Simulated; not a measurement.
# What PBEsol and r²SCAN cost for BePbN2

The system is a crystal of composition BePbN2. A relaxation of cell and atoms at the r²SCAN+rVV10 level (4 atoms, 8×8×8 k mesh) needed 73 s, on 2 threads of an Intel Xeon at 2.5 GHz (Skylake/Cascade Lake).

Starting cell: 4 atoms, space group R-3m, edges of 5.272 Å, angles of 34.8°, 10.63 Å³ per atom. Relaxation of cell and atoms, computed with an electronic-structure code. Further output: fields on a grid. Settings: plane waves to 500 eV with PAW; an 8×8×8 k mesh; no spin polarisation. r²SCAN+rVV10 took 73 s on 2 threads of an Intel Xeon at 2.5 GHz (Skylake/Cascade Lake). Result: relaxed volume 10.64 Å³/atom, gap 0.02 eV.

Starting cell: 4 atoms, space group R-3m, edges of 6.698 Å, angles of 28°, 14.59 Å³ per atom. Relaxation of cell and atoms, run with an electronic-structure code. Settings: plane waves to 420 eV with PAW; an 8×8×8 k mesh; no spin polarisation. PBEsol took 39 s on 2 threads of an Intel Xeon at 2.5 GHz (Skylake/Cascade Lake). Result: relaxed volume 12.08 Å³/atom, no gap.

The r²SCAN+rVV10 run was launched with `dft run input.yaml --threads 2 --pin off --max-ram 2211MiB --backend cpu --events-out ev --progress --plain --runs-dir out`.

Times are wall-clock times, each measured once on a shared host, where other jobs can slow it. The program was a development build of December 2026, and later builds may differ in speed. Gaps are read on the k mesh, which can miss the band edges. Results belong to these settings; their convergence is not shown here.
